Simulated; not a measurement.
Timings for InGaAsH5: BLYP, CCSD(T) and more

InGaAsH5 (SMILES [GaH2][AsH][InH2]) has 8 atoms, and is taken here as neutral and with spin multiplicity 1. A run at the CCSD(T)/def2-TZVPP level (216 basis functions) took 46 s, on 4 threads of an AMD EPYC 9R45 (Zen 5). Every run below took under a minute.

Neighbour distances include: In–As 2.57 Å, Ga–As 2.38 Å, In–H 1.72 Å, As–H 1.52 Å. Single points, computed with an electronic-structure code. Settings: core potential. Each one ran with 4 threads of an AMD EPYC 9R45 (Zen 5).

Method     Basis                       Energy (hartree)  Correlation energy (hartree)  HOMO–LUMO gap (eV)  Dipole (D)  Wall time  Notes
BLYP-D4    def2-TZVPP (216 functions)  −4353.94406       –                             3.15                –           0.90 s
revPBE-D4  def2-TZVPP (216 functions)  −4353.61787       –                             3.30                –           0.85 s
B97M-V     def2-TZVPP (216 functions)  −4353.09694       –                             3.48                –           3.0 s
r²SCAN-D4  def2-TZVPP (216 functions)  −4353.92254       –                             3.66                0.54        1.9 s      also forces
HSE06-D4   def2-TZVPP (216 functions)  −4353.34675       –                             4.11                –           1.7 s
PBE0-D4    def2-TZVPP (216 functions)  −4353.34785       –                             4.85                –           1.5 s
ωB97X-V    def2-TZVPP (216 functions)  −4353.46526       –                             8.66                –           3.4 s
B2PLYP     def2-TZVPP (216 functions)  −4352.90947       –                             –                   –           2.2 s      22 frozen orbitals
MP2        def2-QZVPP (410 functions)  −4351.17731       −1.51804                      –                   –           8.5 s      22 frozen orbitals
RPA@PBE    def2-TZVPP (216 functions)  −4350.73492       −1.23835                      –                   –           1.9 s      22 frozen orbitals
CCSD(T)    def2-TZVPP (216 functions)  −4350.41581       −0.84337                      –                   –           46 s       22 frozen orbitals

On like hardware and at like settings, B2PLYP/def2-TZVPP took about 0.73 times as long as B97M-V/def2-TZVPP, RPA@PBE/def2-TZVPP about 0.61 times and CCSD(T)/def2-TZVPP about 15 times. A ratio under one can come from fewer iterations or a quieter host. No ratio to B97M-V/def2-TZVPP is drawn for MP2/def2-QZVPP, since the runs differ in settings.

The CCSD(T)/def2-TZVPP run was launched with:
    dft run in.yaml --threads 4 --pin off --events-out ev --progress --plain --max-ram 10444MiB

Each time is the wall time of a single run on a shared host, where other jobs can slow it. The times of the program are those of a development build of December 2026. Unless noted, its times include a search for a lower state from other starts. The results hold for the settings shown, and need not be converged.
